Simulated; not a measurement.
C7H8O: results and run times by method

C7H8O (SMILES Cc1ccccc1O) has 16 atoms, and is taken here as neutral and with spin multiplicity 3, which need not be its ground state. A run at the B3LYP-D4/def2-TZVP level (296 basis functions) finished in 54 s, on 4 threads of an Arm Neoverse V1. Every run below took under a minute.

Neighbour distances: C–O 1.37 Å, C–C 1.39 to 1.50 Å, O–H 0.96 Å, C–H 1.08 to 1.09 Å. Single point with forces, computed with an electronic-structure code. Settings: def2-TZVP (296 functions); unrestricted. B3LYP-D4 took 54 s on 4 threads of an Arm Neoverse V1. Result: energy −346.79814 hartree, dipole 1.18 D.

Another geometry was used too. Neighbour distances: C–O 1.36 Å, C–C 1.38 to 1.50 Å, O–H 0.96 Å, C–H 1.08 to 1.09 Å. Single point, run with an electronic-structure code. Settings: def2-SVP (152 functions); unrestricted; no search from other starts. r²SCAN-D4 took 5.7 s on 4 threads of an Arm Neoverse V1. Result: energy −346.19080 hartree.

The B3LYP-D4/def2-TZVP run was launched with:
    dft run input.yaml --threads 4 --pin off --max-ram 11264MiB --backend cpu --events-out ev --progress --plain --runs-dir out

Each time is the wall time of a single run on a host shared with other jobs, which makes it rough. The program was a development build of December 2026, and later builds may differ in speed. Unless noted, its times include a search for a lower state from other starts. Results belong to these settings; their convergence is not shown here.
